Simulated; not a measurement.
C2H8BClSi: results and run times by method

C2H8BClSi (SMILES CB[SiH](C)Cl) has 13 atoms, and is taken here as neutral and with spin multiplicity 1. A run at the CCSD(T)/def2-TZVPP level (289 basis functions) needed 70 s, on 4 threads of an AMD EPYC 9R45 (Zen 5). Every run below took under five minutes.

Neighbour distances include: Si–Cl 2.08 Å, Si–C 1.87 Å, B–Si 2.02 Å, B–C 1.55 Å. Single points, run with an electronic-structure code. Each one ran with 4 threads of an AMD EPYC 9R45 (Zen 5).

Method     Basis                       Energy (hartree)  Correlation energy (hartree)  HOMO–LUMO gap (eV)  Dipole (D)  Wall time  Notes
BLYP-D4    def2-TZVPP (289 functions)  −855.61875        –                             3.59                –           1.2 s
revPBE-D4  def2-TZVPP (289 functions)  −855.52462        –                             3.59                –           1.1 s
B97M-V     def2-TZVPP (289 functions)  −855.50029        –                             4.08                –           3.8 s
r²SCAN-D4  def2-TZVPP (289 functions)  −855.55162        –                             4.09                1.77        2.1 s      also forces
HSE06-D4   def2-TZVPP (289 functions)  −855.25030        –                             4.93                –           1.8 s
LC-ωPBE    def2-TZVPP (289 functions)  −855.39101        –                             10.70               –           1.4 s
PBE0-D4    def2-TZVPP (289 functions)  −855.27267        –                             5.72                –           1.6 s
B2PLYP     def2-TZVPP (289 functions)  −855.31574        –                             –                   –           2.9 s      13 frozen orbitals
MP2        def2-QZVPP (551 functions)  −854.47172        −0.82224                      –                   –           12 s       13 frozen orbitals
RPA@PBE    def2-TZVPP (289 functions)  −854.90970        −1.34229                      –                   –           2.5 s      13 frozen orbitals
CCSD(T)    def2-TZVPP (289 functions)  −854.48908        −0.86626                      –                   –           70 s       13 frozen orbitals

On like hardware and at like settings, B2PLYP/def2-TZVPP took about 2.4 times as long as BLYP-D4/def2-TZVPP, RPA@PBE/def2-TZVPP about 2.0 times and CCSD(T)/def2-TZVPP about 58 times. No ratio to BLYP-D4/def2-TZVPP is drawn for r²SCAN-D4/def2-TZVPP or MP2/def2-QZVPP, since the runs differ in settings.

The CCSD(T)/def2-TZVPP run was launched with:
    dft run in.yaml --threads 4 --pin off --events-out ev --progress --plain --max-ram 10444MiB

Each time is the wall time of a single run on a host shared with other jobs, which makes it rough. The times of the program are those of a development build of December 2026. Unless noted, its times include a search for a lower state from other starts. Results belong to these settings; their convergence is not shown here.
